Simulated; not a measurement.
# BSi4H10OCl3 at 12 levels of theory: results, times and hardware

BSi4H10OCl3 has 19 atoms, and is taken here as neutral and with spin multiplicity 1. A run at the CCSD(T)/def2-TZVPP level (496 basis functions) finished in 27 s, on one NVIDIA H100 GPU and 4 threads of an AMD EPYC 7R13 (Zen 3). Every run below took under a minute.

Neighbour distances include: Si–Si 2.34 to 2.35 Å, B–Cl 1.81 to 1.83 Å, Si–O 1.77 Å, B–O 1.57 Å. The geometry need not be a minimum. Single points, computed with an electronic-structure code.

| Method | Basis | Energy (hartree) | Correlation energy (hartree) | HOMO–LUMO gap (eV) | Wall time | Hardware | Notes |
| --- | --- | --- | --- | --- | --- | --- | --- |
| BLYP-D4 | def2-TZVPP (496 functions) | −2644.92194 | – | – | 2.1 s | 1 × NVIDIA H100 + 4 threads, AMD EPYC 7R13 (Zen 3) |  |
| PBE-D4 | def2-TZVPP (496 functions) | −2643.67100 | – | – | 2.1 s | 1 × NVIDIA H100 + 4 threads, AMD EPYC 7R13 (Zen 3) |  |
| B97M-V | def2-TZVPP (496 functions) | −2644.28982 | – | – | 3.2 s | 1 × NVIDIA H100 + 4 threads, AMD EPYC 7R13 (Zen 3) |  |
| r²SCAN-D4 | def2-TZVPP (496 functions) | −2644.70391 | – | – | 2.4 s | 1 × NVIDIA H100 + 4 threads, AMD EPYC 7R13 (Zen 3) |  |
| HF | STO-3G (83 functions) | −2610.44595 | – | – | 0.55 s | 4 threads, AMD EPYC 7R13 (Zen 3) |  |
| B3LYP-D4 | def2-TZVPP (496 functions) | −2645.12043 | – | – | 2.5 s | 1 × NVIDIA H100 + 4 threads, AMD EPYC 7R13 (Zen 3) |  |
| PBE0-D4 | def2-TZVPP (496 functions) | −2643.90940 | – | 6.40 | 2.2 s | 1 × NVIDIA H100 + 4 threads, AMD EPYC 7R13 (Zen 3) |  |
| ωB97M-V | def2-TZVPP (496 functions) | −2644.74338 | – | – | 3.4 s | 1 × NVIDIA H100 + 4 threads, AMD EPYC 7R13 (Zen 3) |  |
| PBE-QIDH | def2-TZVPP (496 functions) | −2643.28553 | – | – | 3.7 s | 1 × NVIDIA H100 + 4 threads, AMD EPYC 7R13 (Zen 3) | 37 frozen orbitals |
| MP2 | def2-QZVPP (904 functions) | −2641.51024 | −1.55570 | – | 6.0 s | 1 × NVIDIA H100 + 4 threads, AMD EPYC 7R13 (Zen 3) | 37 frozen orbitals |
| RPA@PBE | def2-TZVPP (496 functions) | −2642.23042 | −2.48407 | – | 3.8 s | 1 × NVIDIA H100 + 4 threads, AMD EPYC 7R13 (Zen 3) | 37 frozen orbitals |
| CCSD(T) | def2-TZVPP (496 functions) | −2641.49599 | −1.61910 | – | 27 s | 1 × NVIDIA H100 + 4 threads, AMD EPYC 7R13 (Zen 3) | 37 frozen orbitals |

No ratio to PBE-D4/def2-TZVPP is drawn for the higher levels, because of different settings or a GPU on a shared host.

The CCSD(T)/def2-TZVPP run was launched with `dft run in.yaml --threads 4 --pin off --events-out ev --progress --plain --max-ram 63488MiB --backend cuda --devices 0, --max-vram 37GiB`.

Times are wall-clock times, each measured once on a host shared with other jobs, which makes it rough. Other jobs may have used the GPU too. The program was a development build of December 2026, and later builds may differ in speed. Unless noted, its times include a search for a lower state from other starts. Results belong to these settings; their convergence is not shown here.
